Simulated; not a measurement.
# The cost of calculations on Ir2Rh3

The system is a crystal of composition Ir2Rh3. A run at the r²SCAN level (10 atoms, 18×18×2 k mesh) took 2.6 min, on 4 threads of an Intel Xeon Platinum 8488C (Sapphire Rapids). Every run below took under five minutes.

Cell: 10 atoms, space group P-6m2, edges of 2.735, 2.735 and 22.035 Å, angles of 90°, 90° and 120°, 14.27 Å³ per atom. Single points with forces and stress, run with an electronic-structure code. Settings: no spin polarisation. Each one ran with 4 threads of an Intel Xeon Platinum 8488C (Sapphire Rapids).

| Method | Basis | k mesh | Gap (eV) | Pressure (GPa) | Largest force (eV/Å) | Wall time | Notes |
| --- | --- | --- | --- | --- | --- | --- | --- |
| PBE | PAW, 420 eV | 12×12×1 | none | 0.4 | 0.011 | 5.4 s |  |
| PBEsol | PAW, 420 eV | 18×18×2 | none | −10.7 | 0.040 | 1.7 min | also bands on a path, DOS, Bader charges, populations and fields on a grid |
| r²SCAN | PAW, 500 eV | 18×18×2 | none | −6.7 | 0.045 | 2.6 min | also bands on a path, DOS, Bader charges, populations and fields on a grid |

No ratio to PBE is drawn for r²SCAN, since the runs differ in settings.

The r²SCAN run was launched with `dft run input.yaml --threads 4 --pin off --max-ram 8192MiB --backend cpu --events-out ev --progress --plain --runs-dir out`.

Times are wall-clock times, each measured once on a host shared with other jobs, which makes it rough. The times of the program are those of a development build of December 2026. Results belong to these settings; their convergence is not shown here.
